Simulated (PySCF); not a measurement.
# How long does CAM-B3LYP take for DyB2H8?

DyB2H8 has 11 atoms, and is taken here with a charge of +2 and with spin multiplicity 1. A run at the CAM-B3LYP level (98 basis functions) needed 7.6 s in PySCF, on 2 threads of an Arm Neoverse V1, building on an earlier run. Every run below took under ten seconds.

Neighbour distances: Dy–B 2.28 Å, Dy–H 1.99 to 2.13 Å, B–H 1.20 to 1.32 Å. Single points with forces, run with PySCF 2.14.0. Settings: Dy lcecp-2-SVP with ECP54, B def2-SVP, H def2-SVP (98 functions); density fitting; 8 f electrons in the core, outside the multiplicity; started from an earlier run. Hardware for each run: 2 threads of an Arm Neoverse V1.

| Method | Energy (hartree) | HOMO–LUMO gap (eV) | Wall time |
| --- | --- | --- | --- |
| revPBE | −97.75438 | 3.04 | 8.0 s |
| CAM-B3LYP | −97.61718 | 7.69 | 7.6 s |

No cost ratio is given, because of a start from an earlier run.

The CAM-B3LYP run was launched with `OMP_NUM_THREADS=2 python run.py`.

Times are wall-clock times, each measured once on a shared host, where other jobs can slow it. Results belong to these settings; their convergence is not shown here.
